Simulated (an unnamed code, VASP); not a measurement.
# How long does HSE06 take for In4BiSb3?

The system is a crystal of composition In4BiSb3. A run at the HSE06 level (8 atoms, 2×2×2 k mesh) took 54 s in the unnamed code, on one NVIDIA H100 GPU and 2 threads of an AMD EPYC 7R13 (Zen 3).

Cell: 8 atoms, space group P-43m, edges of 6.608 Å, angles of 90°, 36.06 Å³ per atom. Single points with forces, stress and bands on a path, run with the unnamed code. Settings: no spin polarisation.

| Method | Basis | k mesh | Gap (eV) | Pressure (GPa) | Largest force (eV/Å) | Wall time | Hardware |
| --- | --- | --- | --- | --- | --- | --- | --- |
| PBE | PAW, 420 eV | 4×4×4 | none | 1.4 | 0.014 | 23 s | 2 threads, AMD EPYC 7R13 (Zen 3) |
| r²SCAN | PAW, 500 eV | 4×4×4 | none | 0.0 | 0.001 | 15 s | 2 threads, AMD EPYC 7R13 (Zen 3) |
| HSE06 | PAW, 420 eV | 2×2×2 | none | 0.6 | 0.021 | 54 s | 1 × NVIDIA H100 + 2 threads, AMD EPYC 7R13 (Zen 3) |

No ratio to PBE is drawn for r²SCAN or HSE06, since the runs differ in hardware or settings.

The cell is the same as above. Single points with forces and stress, computed with VASP 6.6.1. Settings: no spin polarisation.

| Method | Basis | k mesh | Gap (eV) | Pressure (GPa) | Largest force (eV/Å) | Hardware | Notes |
| --- | --- | --- | --- | --- | --- | --- | --- |
| PBE | PAW (Bi_d, In_d, Sb), 520 eV | 4×4×4 | none | 1.4 | 0.013 | 1 MPI rank, Intel Xeon Platinum 8559C (Emerald Rapids) | also fields on a grid |
| r²SCAN | PAW (Bi_d, In_d, Sb), 520 eV | 4×4×4 | none | 0.0 | 0.004 | 1 MPI rank, Intel Xeon Platinum 8559C (Emerald Rapids) |  |
| HSE06 | PAW (Bi_d, In_d, Sb), 400 eV | 2×2×2 | none | 0.3 | 0.020 | 1 MPI rank, Intel Xeon Platinum 8488C (Sapphire Rapids) | also fields on a grid |

Starting cell: 8 atoms, space group P-43m, edges of 6.690 Å, angles of 90°, 37.43 Å³ per atom. Relaxation of cell and atoms, run with the unnamed code. Settings: plane waves to 500 eV with PAW; a 4×4×4 k mesh; no spin polarisation. r²SCAN took 57 s on 2 threads of an AMD EPYC 7R13 (Zen 3). Result: relaxed volume 36.06 Å³/atom, no gap.

The r²SCAN (unnamed code, relaxation) run was launched with `dft run input.yaml --threads 2 --pin off --max-ram 20275MiB --backend cpu --events-out ev --progress --plain --runs-dir out`.

Times are wall-clock times, each measured once on a host shared with other jobs, which makes it rough. Other jobs may have used the GPU too. The times of the unnamed code are those of a development build of December 2026. The 2×2×2 mesh is coarse, and a denser one would cost more. Results belong to these settings; their convergence is not shown here.
